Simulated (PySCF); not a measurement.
# C6H6O2: results and run times by method

C6H6O2 (SMILES CC(=O)c1ccco1) has 14 atoms, and is taken here as neutral and with spin multiplicity 1. An NMR calculation at the PBE0/pcSseg-2 level (372 basis functions) took 52 s in PySCF, on 1 thread of an Intel Xeon 6975P-C (Granite Rapids). Every run below took under five minutes.

Neighbour distances: C–O 1.21 to 1.36 Å, C–C 1.36 to 1.50 Å, C–H 1.08 to 1.09 Å. NMR calculations, computed with PySCF 2.14.0 (with in-house routines). Settings: pcSseg-2 (372 functions); density fitting. Each one ran with 1 thread of an Intel Xeon 6975P-C (Granite Rapids).
- KT3: 71 s; mean C shielding 62.0 ppm, mean H shielding 26.84 ppm, HOMO–LUMO gap 3.53 eV
- B97-2: 50 s; mean C shielding 56.2 ppm, mean H shielding 26.77 ppm, HOMO–LUMO gap 5.26 eV
- PBE0 (also field gradients): 52 s; mean C shielding 54.3 ppm, mean H shielding 26.63 ppm, HOMO–LUMO gap 5.55 eV
- ωB97X-D: 66 s; mean C shielding 52.9 ppm, mean H shielding 26.73 ppm, HOMO–LUMO gap 9.06 eV

With matching settings and hardware, ωB97X-D took about as long as KT3. No ratio to KT3 is drawn for PBE0, since the runs differ in settings.

Times are wall-clock times, each measured once on a host shared with other jobs, which makes it rough. Results belong to these settings; their convergence is not shown here.
